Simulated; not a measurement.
# The cost of calculations on AlSi2H4OCl

AlSi2H4OCl has 9 atoms, and is taken here as neutral and with spin multiplicity 1. A run at the r²SCAN-D4/def2-SVP level (106 basis functions) finished in 2.9 s, on 2 threads of an Arm Neoverse V1. Every run below took under ten seconds.

Neighbour distances include: Si–Cl 2.05 Å, Si–Si 2.35 Å, Al–Si 2.60 Å, Si–O 1.64 Å. Single points, computed with an electronic-structure code. Each run used 2 threads of an Arm Neoverse V1.
- r²SCAN-D4 (def2-SVP, 106 functions; no search from other starts): 2.9 s; energy −1358.69434 hartree
- HF (STO-3G, 45 functions): 0.26 s; energy −1341.00936 hartree

No cost ratio is given, since the runs differ in settings.

The r²SCAN-D4/def2-SVP run was launched with `dft run input.yaml --threads 2 --pin off --max-ram 4350MiB --events-out events.jsonl --progress --plain --runs-dir runs`.

Times are wall-clock times, each measured once on a host shared with other jobs, which makes it rough. The times of the program are those of a development build of December 2026. Unless noted, its times include a search for a lower state from other starts. Results belong to these settings; their convergence is not shown here.
